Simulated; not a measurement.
CH5ClO2Si at 11 levels of theory: results, times and hardware

CH5ClO2Si (SMILES OC(Cl)O[SiH3]) has 10 atoms, and is taken here as neutral and with spin multiplicity 1. A run at the CCSD(T)/def2-TZVPP level (247 basis functions) needed 2.5 min, on 4 threads of an Arm Neoverse V1. Every run below took under five minutes.

Neighbour distances include: C–Cl 1.80 Å, Si–O 1.66 Å, C–O 1.37 Å, Si–H 1.48 to 1.49 Å. Single points, computed with an electronic-structure code. Each one ran with 4 threads of an Arm Neoverse V1.

Method      Basis                       Energy (hartree)  Correlation energy (hartree)  HOMO–LUMO gap (eV)  Dipole (D)  Wall time  Notes
LDA         def2-TZVPP (247 functions)  −937.29348        –                             6.15                –           1.2 s
revPBE-D4   def2-TZVPP (247 functions)  −941.20409        –                             6.32                –           2.0 s
B97M-V      def2-TZVPP (247 functions)  −941.14899        –                             6.95                –           9.5 s
r²SCAN-D4   def2-TZVPP (247 functions)  −941.23867        –                             7.08                1.75        5.0 s      also forces
HSE06-D4    def2-TZVPP (247 functions)  −940.89068        –                             7.89                –           3.3 s
PBE0-D4     def2-TZVPP (247 functions)  −940.91444        –                             8.67                –           3.0 s
r²SCAN0-D4  def2-TZVPP (247 functions)  −941.20462        –                             9.20                –           5.5 s
B2PLYP      def2-TZVPP (247 functions)  −941.00721        –                             –                   –           4.8 s      13 frozen orbitals
MP2         def2-QZVPP (461 functions)  −940.14453        −1.03590                      –                   –           23 s       13 frozen orbitals
RPA@PBE     def2-TZVPP (247 functions)  −940.56145        −1.55188                      –                   –           4.7 s      13 frozen orbitals
CCSD(T)     def2-TZVPP (247 functions)  −940.11606        −1.03847                      –                   –           2.5 min    13 frozen orbitals

At the same numerical settings on the same kind of machine, B2PLYP/def2-TZVPP took about 3.8 times as long as LDA/def2-TZVPP, RPA@PBE/def2-TZVPP about 3.7 times and CCSD(T)/def2-TZVPP about 120 times. No ratio to LDA/def2-TZVPP is drawn for r²SCAN-D4/def2-TZVPP or MP2/def2-QZVPP, since the runs differ in settings.

The CCSD(T)/def2-TZVPP run was launched with:
    dft run in.yaml --threads 4 --pin off --events-out ev --progress --plain --max-ram 10444MiB

Times are wall-clock times, each measured once on a shared host, where other jobs can slow it. The times of the program are those of a development build of December 2026. Unless noted, its times include a search for a lower state from other starts. The results hold for the settings shown, and need not be converged.
